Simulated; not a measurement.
# Timings for C6H16O2Si: PBE, PBE0 and more

C6H16O2Si has 25 atoms, and is taken here as neutral and with spin multiplicity 3, which need not be its ground state. A run at the PBE0-D4/def2-TZVP level (381 basis functions) finished in 1.9 min, on 4 threads of an Arm Neoverse V2. Every run below took under five minutes.

Neighbour distances include: Si–O 1.68 to 1.69 Å, Si–C 1.87 to 1.88 Å, C–O 1.42 Å, C–C 1.52 Å. Single points, run with an electronic-structure code. Settings: def2-TZVP (381 functions); unrestricted; no search from other starts. Each one ran with 4 threads of an Arm Neoverse V2.
- PBE-D4 (started from an earlier run): 15 s; energy −677.61325 hartree
- r²SCAN-D4 (started from an earlier run): 31 s; energy −677.98637 hartree
- PBE0-D4: 1.9 min; energy −677.65564 hartree

No ratio to PBE-D4 is drawn for r²SCAN-D4 or PBE0-D4, because of different settings or a start from an earlier run.

The PBE0-D4 run was launched with `dft run in.yaml --threads 4 --pin off --events-out ev --progress --plain --max-ram 6963MiB`.

Times are wall-clock times, each measured once on a shared host, where other jobs can slow it. The program was a development build of December 2026, and later builds may differ in speed. The results hold for the settings shown, and need not be converged.
